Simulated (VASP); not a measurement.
# ThSi2: results and run times by method

The system is a crystal of composition ThSi2. A run at the r²SCAN level (3 atoms, 10×10×10 k mesh) needed 6.9 min in VASP, with 1 MPI rank on an Intel Xeon. Every run below took under ten minutes.

Cell: 3 atoms, space group Fm-3m, edges of 4.812 Å, angles of 60°, 26.27 Å³ per atom. Single points, run with VASP 6.6.1. Settings: a 10×10×10 k mesh; no spin polarisation. Each run used 1 MPI rank on an Intel Xeon.
- PBE (plane waves to 500 eV with PAW (Si, Th)): 41 s; no gap, pressure 0.1 GPa
- PBEsol (plane waves to 500 eV with PAW (Si, Th)): 44 s; no gap, pressure −2.3 GPa
- r²SCAN (plane waves to 800 eV with PAW (Si, Th); also fields on a grid): 6.9 min; no gap, pressure 0.3 GPa

No ratio to PBE is drawn for r²SCAN, since the runs differ in settings. The time of r²SCAN includes a first step with PBE, which took 93 s.

Each step of the r²SCAN run was launched with `mpirun -np 1 vasp_std > vasp.out`.

Each time is the wall time of a single run on a shared host, where other jobs can slow it. The results hold for the settings shown, and need not be converged.
